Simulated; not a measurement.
# The cost of calculations on GeH3ClF

GeH3ClF has 6 atoms, and is taken here as neutral and with spin multiplicity 2. A geometry optimisation at the CAM-B3LYP/def2-SVP level (79 basis functions) finished in 19 s, on 4 threads of an Arm Neoverse V1. Every run below took under a minute.

Neighbour distances at the start: Ge–Cl 2.18 Å, Ge–H 1.54 Å, F–H 0.93 Å. No bond of normal length joins GeH2Cl and HF, which come within 2.75 Å. Geometry optimisation, run with an electronic-structure code. Settings: def2-SVP (79 functions); unrestricted. CAM-B3LYP took 19 s on 4 threads of an Arm Neoverse V1. Result: energy −2638.45290 hartree, dipole 3.17 D.

Neighbour distances at the start: Ge–Cl 2.19 Å, Ge–H 1.56 Å, F–H 0.93 Å. No bond of normal length joins GeH2Cl and HF, which come within 2.88 Å. Geometry optimisation, computed with an electronic-structure code. Settings: def2-SVP (79 functions); unrestricted. PBE took 4.5 s on 2 threads of an AMD EPYC 7R43 (Zen 3). Result: energy −2637.74296 hartree, dipole 2.26 D.

The CAM-B3LYP run was launched with `dft run input.yaml --threads 4 --pin off --max-ram 5120MiB --backend cpu --events-out ev --progress --plain --runs-dir out`.

Each time is the wall time of a single run on a shared host, where other jobs can slow it. The times of the program are those of a development build of December 2026. Unless noted, its times include a search for a lower state from other starts. Results belong to these settings; their convergence is not shown here.
